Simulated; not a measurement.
# Si2H7S at 7 levels of theory: results, times and hardware

Si2H7S (SMILES [SiH3][SH+][SiH3]) has 10 atoms, and is taken here with a charge of +1 and with spin multiplicity 1. A run at the CCSD(T)/def2-TZVPP level (224 basis functions) finished in 67 s, on 2 threads of an Arm Neoverse V2. Every run below took under five minutes.

Neighbour distances: Si–S 2.26 Å, S–H 1.35 Å, Si–H 1.47 Å. Single points, run with an electronic-structure code. Settings: def2-TZVPP (224 functions). Each run used 2 threads of an Arm Neoverse V2.

| Method | Energy (hartree) | Correlation energy (hartree) | HOMO–LUMO gap (eV) | Wall time | Notes |
| --- | --- | --- | --- | --- | --- |
| PBE-D4 | −980.68123 | – | – | 2.6 s |  |
| r²SCAN-D4 | −981.07873 | – | – | 6.0 s |  |
| B3LYP-D4 | −981.24272 | – | – | 3.5 s |  |
| PBE0-D4 | −980.77849 | – | 8.66 | 3.7 s |  |
| ωB97M-V | −981.07471 | – | – | 12 s |  |
| CCSD(T) | −979.79133 | −0.50902 | – | 67 s | 15 frozen orbitals |

With matching settings and hardware, r²SCAN-D4 took about 2.3 times as long as PBE-D4, ωB97M-V about 4.7 times and CCSD(T) about 26 times.

Neighbour distances at the start: Si–S 2.31 Å, S–H 1.33 Å, Si–H 1.45 to 1.46 Å. Geometry optimisations, computed with an electronic-structure code.

| Method | Basis | Energy (hartree) | Wall time | Hardware |
| --- | --- | --- | --- | --- |
| r²SCAN | def2-SVP (89 functions) | −980.73106 | 37 s | 2 threads, Arm Neoverse N1 |
| PBE0-D4 | def2-TZVP (153 functions) | −980.77698 | 39 s | 2 threads, Arm Neoverse V2 |

No ratio is drawn from the two times, since the runs differ in hardware and settings.

The CCSD(T)/def2-TZVPP run was launched with `dft run in.yaml --threads 2 --pin off --events-out ev --progress --plain --max-ram 4352MiB`.

Each time is the wall time of a single run on a shared host, where other jobs can slow it. The times of the program are those of a development build of December 2026. Unless noted, its times include a search for a lower state from other starts. The results hold for the settings shown, and need not be converged.
